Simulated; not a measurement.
The cost of calculations on CHGeSi

CHGeSi has 4 atoms, and is taken here with a charge of +1 and with spin multiplicity 1. A run at the CCSDT(Q)/cc-pVDZ level (64 basis functions) needed 59 s, on 1 thread of an Intel Xeon at 2.5 GHz. Every run below took under five minutes.

Neighbour distances: Ge–C 1.79 Å, Si–C 1.69 Å, Ge–H 1.57 Å. Single points, computed with an electronic-structure code. Settings: cc-pVDZ (64 functions). Each run used 1 thread of an Intel Xeon at 2.5 GHz.

Method         Energy (hartree)  Correlation energy (hartree)  Wall time  Notes
PBE            −2404.22320       –                             18 s       unrestricted
revPBE         −2404.51102       –                             17 s       unrestricted
r²SCAN         −2404.66282       –                             29 s       unrestricted; also forces
HF             −2402.32341       –                             43 s       unrestricted
B3LYP          −2404.79579       –                             12 s       unrestricted
HSE06          −2404.28650       –                             15 s       unrestricted
ωB97M-V        −2404.58567       –                             39 s       unrestricted; also forces
B2PLYP         −2404.14819       –                             36 s       20 frozen orbitals; unrestricted
RPA@PBE        −2402.73876       −0.49316                      34 s       20 frozen orbitals; unrestricted
MRCISD+Q(8,8)  −2402.61648       –                             66 s       frozen core
CCSD(T)        −2402.61710       −0.32833                      20 s       20 frozen orbitals; also forces
CCSDT(Q)       −2402.62126       −0.33249                      59 s       20 frozen orbitals

With matching settings and hardware, CCSDT(Q) took about 0.90 times as long as MRCISD+Q(8,8). A ratio under one can come from fewer iterations or a quieter host. No ratio to MRCISD+Q(8,8) is drawn for CCSD(T), since the runs differ in settings. ⟨S²⟩ of the unrestricted determinant reaches 0.94, against 0.00 for a pure spin state. CCSDT(Q) lies 4.16 millihartree below CCSD(T). The T1 diagnostic reaches 0.053, so coupled cluster is less dependable here than usual. A busy host probably lengthened the run of HF.

The CCSDT(Q) run was launched with:
    dft run in.yaml --threads 1 --pin off --events-out ev --progress --plain --max-ram 2393MiB

Times are wall-clock times, each measured once on a shared host, where other jobs can slow it. The times of the program are those of a development build of December 2026. Unless noted, its times include a search for a lower state from other starts. Results belong to these settings; their convergence is not shown here.
